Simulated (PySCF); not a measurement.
How long does PBE0 take for C5H8O2S?

C5H8O2S (SMILES COC1=CCCS1=O) has 16 atoms, and is taken here as neutral and with spin multiplicity 1. A TDDFT calculation at the PBE0/def2-SVPD level (237 basis functions) needed 34 s in PySCF, on 1 thread of an Arm Neoverse V2.

Neighbour distances include: S–O 1.47 Å, C–S 1.84 to 1.85 Å, C–O 1.34 to 1.41 Å, C–C 1.33 to 1.52 Å. TDDFT calculation with polarisability, computed with PySCF 2.14.0 (with in-house routines). Settings: def2-SVPD (237 functions); density fitting. PBE0 (6 singlets and 2 triplets) took 34 s on 1 thread of an Arm Neoverse V2. Result: lowest singlet excitation 4.94 eV, HOMO–LUMO gap 6.22 eV.

Another geometry was used too. Neighbour distances include: S–O 1.51 Å, C–S 1.83 to 1.84 Å, C–O 1.33 to 1.42 Å, C–C 1.34 to 1.53 Å. TDDFT calculation with polarisability, run with PySCF 2.14.0 (with in-house routines). Settings: def2-SVPD (237 functions); density fitting; continuum solvent, cyclohexane. B3LYP (6 singlets) took 68 s on 1 thread of an Arm Neoverse N1. Result: lowest singlet excitation 4.77 eV, HOMO–LUMO gap 5.73 eV.

Each time is the wall time of a single run on a shared host, where other jobs can slow it. Results belong to these settings; their convergence is not shown here.
